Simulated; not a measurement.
# C4H6O2: results and run times by method

C4H6O2 (SMILES COC1C=CO1) has 12 atoms, and is taken here as neutral and with spin multiplicity 1. A run at the CCSD(T)/def2-TZVPP level (270 basis functions) finished in 4.5 min, on 4 threads of an Arm Neoverse V1. Every run below took under five minutes.

Neighbour distances: C–O 1.36 to 1.49 Å, C–C 1.33 to 1.50 Å, C–H 1.08 to 1.10 Å. Single points, computed with an electronic-structure code. Hardware for each run: 4 threads of an Arm Neoverse V1.

| Method | Basis | Energy (hartree) | Correlation energy (hartree) | HOMO–LUMO gap (eV) | Dipole (D) | Wall time | Notes |
| --- | --- | --- | --- | --- | --- | --- | --- |
| PBE-D4 | def2-TZVPP (270 functions) | −306.16814 | – | 4.62 | 0.94 | 2.9 s | also forces |
| r²SCAN-D4 | def2-TZVPP (270 functions) | −306.35374 | – | 5.08 | 0.96 | 5.0 s | also forces |
| PBE0-D4 | def2-TZVPP (270 functions) | −306.17867 | – | 6.90 | – | 3.0 s |  |
| ωB97M-V | def2-TZVPP (270 functions) | −306.40731 | – | 11.29 | 0.98 | 12 s | also forces |
| ωB97X-V | def2-TZVPP (270 functions) | −306.42588 | – | 11.51 | – | 8.0 s |  |
| B2PLYP | def2-TZVPP (270 functions) | −306.28025 | – | – | – | 6.5 s | 6 frozen orbitals |
| MP2 | def2-QZVPP (522 functions) | −305.93428 | −1.19916 | – | – | 29 s | 6 frozen orbitals |
| CCSD(T) | def2-TZVPP (270 functions) | −305.92032 | −1.19910 | – | – | 4.5 min | 6 frozen orbitals |

On like hardware and at like settings, r²SCAN-D4/def2-TZVPP took about 1.7 times as long as PBE-D4/def2-TZVPP, and ωB97M-V/def2-TZVPP about 4.0 times. No ratio to PBE-D4/def2-TZVPP is drawn for the other higher levels, since the runs differ in settings.

The CCSD(T)/def2-TZVPP run was launched with `dft run in.yaml --threads 4 --pin off --events-out ev --progress --plain --max-ram 10444MiB`.

Times are wall-clock times, each measured once on a host shared with other jobs, which makes it rough. The program was a development build of December 2026, and later builds may differ in speed. Unless noted, its times include a search for a lower state from other starts. Results belong to these settings; their convergence is not shown here.
